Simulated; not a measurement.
# The cost of calculations on C3H5FN2Si

C3H5FN2Si (SMILES Fc1c[nH]nc1[SiH3]) has 12 atoms, and is taken here as neutral and with spin multiplicity 1. A run at the r²SCAN-D4/def2-SVP level (127 basis functions) finished in 5.7 s, on 2 threads of an AMD EPYC (Zen 3). Every run below took under ten seconds.

Neighbour distances include: Si–C 1.88 Å, C–F 1.34 Å, N–N 1.33 Å, C–N 1.32 to 1.35 Å. Single points, run with an electronic-structure code. Each one ran with 2 threads of an AMD EPYC (Zen 3).
- r²SCAN-D4 (def2-SVP, 127 functions; no search from other starts): 5.7 s; energy −615.59683 hartree, HOMO–LUMO gap 5.52 eV
- HF (STO-3G, 44 functions): 0.88 s; energy −606.21458 hartree

No cost ratio is given, since the runs differ in settings.

The r²SCAN-D4/def2-SVP run was launched with `dft run input.yaml --threads 2 --pin off --max-ram 5220MiB --events-out events.jsonl --progress --plain --runs-dir runs`.

Each time is the wall time of a single run on a shared host, where other jobs can slow it. The times of the program are those of a development build of December 2026. Unless noted, its times include a search for a lower state from other starts. The results hold for the settings shown, and need not be converged.
